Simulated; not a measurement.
# GaNHSeCl: results and run times by method

GaNHSeCl (SMILES N=[Se]=[Ga][Cl]) has 5 atoms, and is taken here as neutral and with spin multiplicity 3, which need not be its ground state. A run at the r²SCAN-D4/def2-SVP level (101 basis functions) finished in 2.6 s, on 1 thread of an AMD EPYC 9R45 (Zen 5). Every run below took under a minute.

Neighbour distances: Ga–Se 2.77 Å, Ga–Cl 2.16 Å, N–Se 1.71 Å, N–H 1.01 Å. Single points, computed with an electronic-structure code. Settings: unrestricted. Hardware for each run: 1 thread of an AMD EPYC 9R45 (Zen 5).
- r²SCAN-D4 (def2-SVP, 101 functions; no search from other starts): 2.6 s; energy −4841.15610 hartree
- HF (STO-3G, 51 functions): 11 s; energy −4783.43964 hartree

No cost ratio is given, since the runs differ in settings.

The r²SCAN-D4/def2-SVP run was launched with `dft run input.yaml --threads 1 --pin off --max-ram 2610MiB --events-out events.jsonl --progress --plain --runs-dir runs`.

Each time is the wall time of a single run on a host shared with other jobs, which makes it rough. The times of the program are those of a development build of December 2026. Unless noted, its times include a search for a lower state from other starts. The results hold for the settings shown, and need not be converged.
